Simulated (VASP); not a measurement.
# Mo5Si2: results and run times by method

The system is a crystal of composition Mo5Si2. A run at the r²SCAN level (7 atoms, 8×8×6 k mesh) took 11 min in VASP, with 1 MPI rank on an Intel Xeon.

Cell: 7 atoms, space group P4/mmm, edges of 4.456, 4.456 and 5.578 Å, angles of 90°, 15.82 Å³ per atom. Single points with forces and stress, computed with VASP 6.6.1. Settings: an 8×8×6 k mesh; no spin polarisation. Hardware for each run: 1 MPI rank on an Intel Xeon.
- PBE (plane waves to 520 eV with PAW (Mo_sv, Si)): 3.8 min; no gap, pressure 0.3 GPa, largest force 0.016 eV/Å
- r²SCAN (plane waves to 550 eV with PAW (Mo_sv, Si)): 11 min; no gap, pressure −2.2 GPa, largest force 0.022 eV/Å

No ratio is drawn from the two times, since the runs differ in settings. The time of r²SCAN includes a first step with PBE, which took 3.1 min.

Each step of the r²SCAN run was launched with `mpirun -np 1 vasp_std > vasp.out`.

Each time is the wall time of a single run on a host shared with other jobs, which makes it rough. Results belong to these settings; their convergence is not shown here.
